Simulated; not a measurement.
# CH2BOSi at 6 levels of theory: results, times and hardware

CH2BOSi has 6 atoms, and is taken here as neutral and with spin multiplicity 2. A run at the CCSD(T)/def2-TZVPP level (163 basis functions) finished in 97 s, on 2 threads of an Arm Neoverse V2. Every run below took under five minutes.

Neighbour distances include: Si–C 1.74 Å, B–Si 2.05 Å, B–O 1.34 Å, B–C 1.47 Å. Single points, run with an electronic-structure code. Settings: def2-TZVPP (163 functions); unrestricted. Hardware for each run: 2 threads of an Arm Neoverse V2.
- PBE-D4: 2.9 s; energy −428.58437 hartree
- r²SCAN-D4: 7.5 s; energy −428.79337 hartree
- B3LYP-D4: 3.8 s; energy −428.92472 hartree
- PBE0-D4: 4.3 s; energy −428.61363 hartree
- ωB97M-V: 14 s; energy −428.82737 hartree
- CCSD(T) (8 frozen orbitals): 97 s; energy −428.15892 hartree, correlation energy −0.62424 hartree

No ratio to PBE-D4 is drawn for the higher levels, because of different settings or searches for a lower state.

The CCSD(T) run was launched with `dft run in.yaml --threads 2 --pin off --events-out ev --progress --plain --max-ram 4352MiB`.

Each time is the wall time of a single run on a host shared with other jobs, which makes it rough. The times of the program are those of a development build of December 2026. Unless noted, its times include a search for a lower state from other starts. The results hold for the settings shown, and need not be converged.
